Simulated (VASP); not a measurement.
# Timings for Si12PN15: PBE and r²SCAN

The system is a supercell of composition Si12PN15. A run at the r²SCAN level (28 atoms, 3×3×3 k mesh) needed 9.5 min in VASP, with 1 MPI rank on an Intel Xeon Platinum 8259CL (Cascade Lake). Every run below took under ten minutes.

Cell: 28 atoms, edges of 6.475 Å, angles of 90°, 9.69 Å³ per atom. Single points with forces and stress, run with VASP 6.6.1. Settings: plane waves to 520 eV with PAW (N, P, Si); a 3×3×3 k mesh; no spin polarisation. Hardware for each run: 1 MPI rank on an Intel Xeon Platinum 8259CL (Cascade Lake).

| Method | Gap (eV) | Pressure (GPa) | Largest force (eV/Å) | Wall time | Notes |
| --- | --- | --- | --- | --- | --- |
| PBE | 2.09 | 13.9 | 0.021 | 3.9 min |  |
| r²SCAN | 2.55 | 8.6 | 0.219 | 9.5 min | also field gradients |

No cost ratio is given, since the runs differ in settings. From PBE to r²SCAN the gap goes from 2.09 to 2.55 eV. The time of r²SCAN includes a first step with PBE, which took 2.7 min.

Each step of the r²SCAN run was launched with `mpirun -np 1 vasp_std > vasp.out`.

Times are wall-clock times, each measured once on a shared host, where other jobs can slow it. Gaps lie between the cell's highest filled and lowest empty level on the k mesh. Results belong to these settings; their convergence is not shown here.
